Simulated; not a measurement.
# How long does CCSD(T) take for CH9ClF2OSi2?

CH9ClF2OSi2 has 16 atoms, and is taken here as neutral and with spin multiplicity 1. A run at the CCSD(T)/def2-TZVPP level (376 basis functions) took 25 s, on one NVIDIA H100 GPU and 5 threads of an AMD EPYC 7R13 (Zen 3).

Neighbour distances include: Si–Si 2.35 Å, Si–F 1.60 to 1.62 Å, Si–C 1.84 Å, Cl–H 1.33 Å. No bond of normal length joins CH6F2Si2, HCl and H2O, which come within 1.66 Å. The geometry need not be a minimum. Single points, computed with an electronic-structure code.

| Method | Basis | Energy (hartree) | Correlation energy (hartree) | HOMO–LUMO gap (eV) | Wall time | Hardware | Notes |
| --- | --- | --- | --- | --- | --- | --- | --- |
| LDA | def2-TZVPP (376 functions) | −1351.91513 | – | – | 10 s | 1 × NVIDIA H100 + 5 threads, AMD EPYC 7R13 (Zen 3) |  |
| PBE-D4 | def2-TZVPP (376 functions) | −1357.14394 | – | – | 11 s | 1 × NVIDIA H100 + 5 threads, AMD EPYC 7R13 (Zen 3) |  |
| B97M-V | def2-TZVPP (376 functions) | −1357.59701 | – | – | 13 s | 1 × NVIDIA H100 + 5 threads, AMD EPYC 7R13 (Zen 3) |  |
| r²SCAN-D4 | def2-TZVPP (376 functions) | −1357.73380 | – | – | 11 s | 1 × NVIDIA H100 + 5 threads, AMD EPYC 7R13 (Zen 3) |  |
| HF | STO-3G (56 functions) | −1338.38094 | – | – | 0.61 s | 5 threads, AMD EPYC 7R13 (Zen 3) |  |
| B3LYP-D4 | def2-TZVPP (376 functions) | −1358.04703 | – | – | 25 s | 1 × NVIDIA H100 + 5 threads, AMD EPYC 7R13 (Zen 3) |  |
| PBE0-D4 | def2-TZVPP (376 functions) | −1357.24776 | – | 8.03 | 19 s | 1 × NVIDIA H100 + 5 threads, AMD EPYC 7R13 (Zen 3) |  |
| ωB97M-V | def2-TZVPP (376 functions) | −1357.78201 | – | – | 17 s | 1 × NVIDIA H100 + 5 threads, AMD EPYC 7R13 (Zen 3) |  |
| PBE-QIDH | def2-TZVPP (376 functions) | −1356.95094 | – | – | 21 s | 1 × NVIDIA H100 + 5 threads, AMD EPYC 7R13 (Zen 3) | 19 frozen orbitals |
| MP2 | def2-QZVPP (708 functions) | −1356.11805 | −1.52040 | – | 19 s | 1 × NVIDIA H100 + 5 threads, AMD EPYC 7R13 (Zen 3) | 19 frozen orbitals |
| RPA@PBE | def2-TZVPP (376 functions) | −1356.72898 | −2.27112 | – | 16 s | 1 × NVIDIA H100 + 5 threads, AMD EPYC 7R13 (Zen 3) | 19 frozen orbitals |
| CCSD(T) | def2-TZVPP (376 functions) | −1356.06579 | −1.51431 | – | 25 s | 1 × NVIDIA H100 + 5 threads, AMD EPYC 7R13 (Zen 3) | 19 frozen orbitals |

No ratio to PBE-D4/def2-TZVPP is drawn for the higher levels, because of different settings or a GPU on a shared host.

The CCSD(T)/def2-TZVPP run was launched with `dft run in.yaml --threads 5 --pin off --events-out ev --progress --plain --max-ram 66560MiB --backend cuda --devices 0, --max-vram 37GiB`.

Times are wall-clock times, each measured once on a shared host, where other jobs can slow it. Other jobs may have used the GPU too. The program was a development build of December 2026, and later builds may differ in speed. Unless noted, its times include a search for a lower state from other starts. Results belong to these settings; their convergence is not shown here.
